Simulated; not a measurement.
# Timings for InBPNH2: r²SCAN, CCSD(T) and more

InBPNH2 (SMILES [NH]1[B]2[PH][In]12) has 6 atoms, and is taken here as neutral and with spin multiplicity 1. A run at the CCSD(T)/def2-TZVP level (161 basis functions) needed 56 s, on 2 threads of an AMD EPYC 7R43 (Zen 3). Every run below took under a minute.

Neighbour distances include: In–P 2.98 Å, In–N 2.45 Å, In–B 2.59 Å, B–P 1.81 Å. Single points, run with an electronic-structure code. Settings: core potential. Hardware for each run: 2 threads of an AMD EPYC 7R43 (Zen 3).
- PBE0 (def2-TZVPD, 191 functions; also forces): 8.1 s; energy −612.15832 hartree, HOMO–LUMO gap 4.55 eV, dipole 2.47 D
- CCSD(T) (def2-TZVP, 161 functions; 11 frozen orbitals): 56 s; energy −611.09437 hartree, correlation energy −0.76384 hartree

No cost ratio is given, since the runs differ in settings.

Another geometry was used too. Neighbour distances include: In–P 2.86 Å, In–N 2.50 Å, In–B 2.64 Å, B–P 1.79 Å. Single point, computed with an electronic-structure code. Settings: def2-SVP (82 functions); no search from other starts; core potential. r²SCAN-D4 took 2.1 s on 2 threads of an AMD EPYC 7R43 (Zen 3). Result: energy −612.17077 hartree, HOMO–LUMO gap 3.40 eV.

The CCSD(T)/def2-TZVP run was launched with `dft run input.yaml --threads 2 --pin off --max-ram 4350MiB --events-out events.jsonl --progress --plain --runs-dir runs`.

Each time is the wall time of a single run on a host shared with other jobs, which makes it rough. The times of the program are those of a development build of December 2026. Unless noted, its times include a search for a lower state from other starts. The results hold for the settings shown, and need not be converged.
